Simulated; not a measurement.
# What PBEsol and HSE06 cost for WGe63

The system is a supercell of composition WGe63 with a charge of −1 per cell. A run at the HSE06 level (64 atoms, 1×1×1 shifted k mesh) finished in 3.3 min, on one NVIDIA GB300 GPU and 8 threads of an Arm Neoverse V2. Every run below took under five minutes.

Cell: 64 atoms, edges of 11.351 Å, angles of 90°, 22.85 Å³ per atom. Single point with forces, populations and analysis of states, run with an electronic-structure code. Settings: plane waves to 420 eV with PAW; a 1×1×1 shifted k mesh; spin-polarised; symmetry off. HSE06 took 3.3 min on one NVIDIA GB300 GPU and 8 threads of an Arm Neoverse V2. Result: largest force 0.315 eV/Å.

At one k point in this cell, the results of HSE06 may be off.

Starting cell: 64 atoms, edges of 11.351 Å, angles of 90°, 22.85 Å³ per atom. Its atoms' positions may differ from those above. Relaxation of the atoms, run with an electronic-structure code. Further output: populations. Settings: plane waves to 420 eV with PAW; a 1×1×1 shifted k mesh; spin-polarised; symmetry off. PBEsol took 19 s on one NVIDIA GB300 GPU and 8 threads of an Arm Neoverse V2. Result: gap 0.11 eV, net moment 1.01 μB.

The HSE06 run was launched with `dft run in.yaml --threads 8 --pin off --max-ram 118750MiB --runs-dir r --events-out ev --progress --plain --backend cuda --devices 0,`.

Each time is the wall time of a single run on a shared host, where other jobs can slow it. Other jobs may have used the GPU too. The times of the program are those of a development build of December 2026. With spin, its times can include a search for a lower state. Gaps lie between the cell's highest filled and lowest empty level on the k mesh. Results belong to these settings; their convergence is not shown here.
